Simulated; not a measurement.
# The cost of calculations on Au2I

Au2I has 3 atoms, and is taken here with a charge of +1 and with spin multiplicity 3, which need not be its ground state. A run at the PBE0-D4/def2-TZVP level (130 basis functions) needed 9.0 s, on 4 threads of an Arm Neoverse V2.

Neighbour distances: Au–Au 2.57 Å, Au–I 2.53 Å. Single points, computed with an electronic-structure code. Settings: def2-TZVP (130 functions); unrestricted; no search from other starts; core potential. Each run used 4 threads of an Arm Neoverse V2.

| Method | Energy (hartree) | Wall time | Notes |
| --- | --- | --- | --- |
| PBE-D4 | −568.97702 | 5.5 s | started from an earlier run |
| r²SCAN-D4 | −569.12999 | 14 s | started from an earlier run |
| PBE0-D4 | −568.90126 | 9.0 s |  |

No ratio to PBE-D4 is drawn for r²SCAN-D4 or PBE0-D4, because of different settings or a start from an earlier run.

The PBE0-D4 run was launched with `dft run in.yaml --threads 4 --pin off --events-out ev --progress --plain --max-ram 3916MiB`.

Times are wall-clock times, each measured once on a host shared with other jobs, which makes it rough. The times of the program are those of a development build of December 2026. Results belong to these settings; their convergence is not shown here.
